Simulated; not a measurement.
# Timings for WB62N64: PBE, HSE06 and more

The system is a supercell of composition WB62N64. A run at the HSE06 level (127 atoms, 1×1×1 shifted k mesh) finished in 17 s, on one NVIDIA H100 GPU and 4 threads of an AMD EPYC 7R13 (Zen 3), building on an earlier run.

Cell: 127 atoms, edges of 9.953, 9.953 and 12.991 Å, angles of 90°, 90° and 120°, 8.78 Å³ per atom. Single points with forces, computed with an electronic-structure code. Settings: no spin polarisation. Each run used one NVIDIA H100 GPU and 4 threads of an AMD EPYC 7R13 (Zen 3).

| Method | Basis | k mesh | Gap (eV) | Largest force (eV/Å) | Wall time | Notes |
| --- | --- | --- | --- | --- | --- | --- |
| PBE | PAW (an earlier set), 420 eV | 2×2×2 shifted | 1.24 | 0.170 | 7.8 s | started from an earlier run; also populations and analysis of states |
| r²SCAN | PAW (an earlier set), 500 eV | 1×1×1 shifted | 1.59 | 0.769 | 2.6 s |  |
| HSE06 | PAW (an earlier set), 420 eV | 1×1×1 shifted | 2.34 | 1.311 | 17 s | started from an earlier run; also populations and analysis of states |

No ratio to PBE is drawn for r²SCAN or HSE06, since the runs differ in settings.

Times are wall-clock times, each measured once on a shared host, where other jobs can slow it. Other jobs may have used the GPU too. The times of the program are those of a development build of December 2026. Gaps lie between the cell's highest filled and lowest empty level on the k mesh. The 1×1×1 mesh is coarse, and a denser one would cost more. The results hold for the settings shown, and need not be converged.
